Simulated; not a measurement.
# Timings for SnSi2H2F: HF and r²SCAN

SnSi2H2F (SMILES [F][Sn][SiH]=[SiH+]) has 6 atoms, and is taken here with a charge of +1 and with spin multiplicity 1. A run at the r²SCAN-D4/def2-SVP level (86 basis functions) needed 5.4 s, on 1 thread of an AMD EPYC (Zen 3).

Neighbour distances: Sn–Si 2.76 Å, Sn–F 2.08 Å, Si–Si 2.28 Å, Si–H 1.49 to 1.52 Å. Single points, run with an electronic-structure code. Each one ran with 1 thread of an AMD EPYC (Zen 3).

| Method | Basis | Energy (hartree) | HOMO–LUMO gap (eV) | Wall time | Notes |
| --- | --- | --- | --- | --- | --- |
| r²SCAN-D4 | def2-SVP (86 functions) | −893.73851 | 1.97 | 5.4 s | no search from other starts; core potential |
| HF | STO-3G (52 functions) | −6633.38263 | – | 3.0 s |  |

No ratio is drawn from the two times, since the runs differ in settings.

The r²SCAN-D4/def2-SVP run was launched with `dft run input.yaml --threads 1 --pin off --max-ram 2610MiB --events-out events.jsonl --progress --plain --runs-dir runs`.

Each time is the wall time of a single run on a shared host, where other jobs can slow it. The times of the program are those of a development build of December 2026. Unless noted, its times include a search for a lower state from other starts. The results hold for the settings shown, and need not be converged.
